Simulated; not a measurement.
C9H6N2 at 3 levels of theory: results, times and hardware

C9H6N2 (SMILES N#Cc1cccc2c1CN=C2) has 17 atoms, and is taken here as neutral and with spin multiplicity 1. A run at the PBE0-D4/def2-TZVP level (377 basis functions) finished in 2.6 s, on 8 threads of an Intel Xeon 6975P-C (Granite Rapids). Every run below took under ten seconds.

Neighbour distances: C–N 1.15 to 1.44 Å, C–C 1.39 to 1.50 Å, C–H 1.08 to 1.09 Å. Single points, run with an electronic-structure code. Hardware for each run: 8 threads of an Intel Xeon 6975P-C (Granite Rapids).

Method     Basis                     Energy (hartree)  HOMO–LUMO gap (eV)  Wall time  Notes
r²SCAN-D4  def2-SVP (184 functions)  −455.45225        4.04                0.90 s     no search from other starts
HF         STO-3G (61 functions)     −447.57571        –                   0.18 s

No ratio is drawn from the two times, since the runs differ in settings.

Another geometry was used too. Neighbour distances: C–N 1.16 to 1.45 Å, C–C 1.39 to 1.50 Å, C–H 1.09 to 1.10 Å. Single point, run with an electronic-structure code. Settings: def2-TZVP (377 functions). PBE0-D4 took 2.6 s on 8 threads of an Intel Xeon 6975P-C (Granite Rapids). Result: energy −455.68928 hartree.

The PBE0-D4/def2-TZVP run was launched with:
    dft run input.yaml --threads 8 --pin off --max-ram 20880MiB --events-out events.jsonl --progress --plain --runs-dir runs

Each time is the wall time of a single run on a host shared with other jobs, which makes it rough. The program was a development build of December 2026, and later builds may differ in speed. Unless noted, its times include a search for a lower state from other starts. The results hold for the settings shown, and need not be converged.
